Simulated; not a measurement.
CH2ClSiSn at 2 levels of theory: results, times and hardware

CH2ClSiSn (SMILES Cl[SiH]1[CH]=[Sn-]1) has 6 atoms, and is taken here with a charge of −1 and with spin multiplicity 3, which need not be its ground state. A run at the PBE0/def2-TZVPD level (200 basis functions) finished in 23 s, on 2 threads of an Arm Neoverse V2.

Neighbour distances include: Sn–Si 2.60 Å, Sn–C 2.14 Å, Si–Cl 2.28 Å, Si–C 1.81 Å. Single point, computed with an electronic-structure code. Settings: def2-TZVPD (200 functions); unrestricted; core potential. PBE0 took 23 s on 2 threads of an Arm Neoverse V2. Result: energy −1003.01881 hartree.

Another geometry was used too. Neighbour distances include: Sn–Si 2.48 Å, Sn–C 2.06 Å, Si–Cl 2.20 Å, Si–C 1.83 Å. Single point, computed with an electronic-structure code. Settings: def2-SVPD (119 functions); unrestricted; no search from other starts; core potential. r²SCAN-D4 took 11 s on 2 threads of an Arm Neoverse V2. Result: energy −1003.02742 hartree.

The PBE0/def2-TZVPD run was launched with:
    dft run input.yaml --threads 2 --pin off --max-ram 4350MiB --events-out events.jsonl --progress --plain --runs-dir runs

Each time is the wall time of a single run on a host shared with other jobs, which makes it rough. The times of the program are those of a development build of December 2026. Unless noted, its times include a search for a lower state from other starts. Results belong to these settings; their convergence is not shown here.
